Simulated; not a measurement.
# How long does HSE06 take for CuSi15C16H?

The system is a supercell of composition CuSi15C16H with a charge of −1 per cell. A run at the HSE06 level (33 atoms, 1×1×1 shifted k mesh) finished in 41 s, on 8 threads of an Intel Xeon Platinum 8259CL (Cascade Lake), building on an earlier run.

Cell: 33 atoms, edges of 6.188, 6.188 and 10.129 Å, angles of 90°, 90° and 120°, 10.18 Å³ per atom. Single points with forces, computed with an electronic-structure code. Settings: a 1×1×1 shifted k mesh; spin-polarised; total moment held. Each run used 8 threads of an Intel Xeon Platinum 8259CL (Cascade Lake).
- PBE (plane waves to 550 eV with PAW (an earlier set)): 5.3 s; gap 0.41 eV, largest force 0.023 eV/Å, net moment 1.00 μB
- r²SCAN (plane waves to 500 eV with PAW (an earlier set)): 8.1 s; gap 0.62 eV, largest force 0.337 eV/Å, net moment 1.00 μB
- HSE06 (plane waves to 420 eV with PAW (an earlier set); started from an earlier run; also populations, field gradients and analysis of states): 41 s; largest force 0.333 eV/Å

No ratio to PBE is drawn for r²SCAN or HSE06, since the runs differ in settings. At one k point in this cell, the results of HSE06 may be off.

The HSE06 run was launched with `dft run input.yaml --threads 8 --pin off --max-ram 18841MiB --backend cpu --events-out ev --progress --plain --runs-dir out`.

Times are wall-clock times, each measured once on a host shared with other jobs, which makes it rough. The times of the program are those of a development build of December 2026. With spin, its times can include a search for a lower state. Gaps lie between the cell's highest filled and lowest empty level on the k mesh. The 1×1×1 mesh is coarse, and a denser one would cost more. Results belong to these settings; their convergence is not shown here.
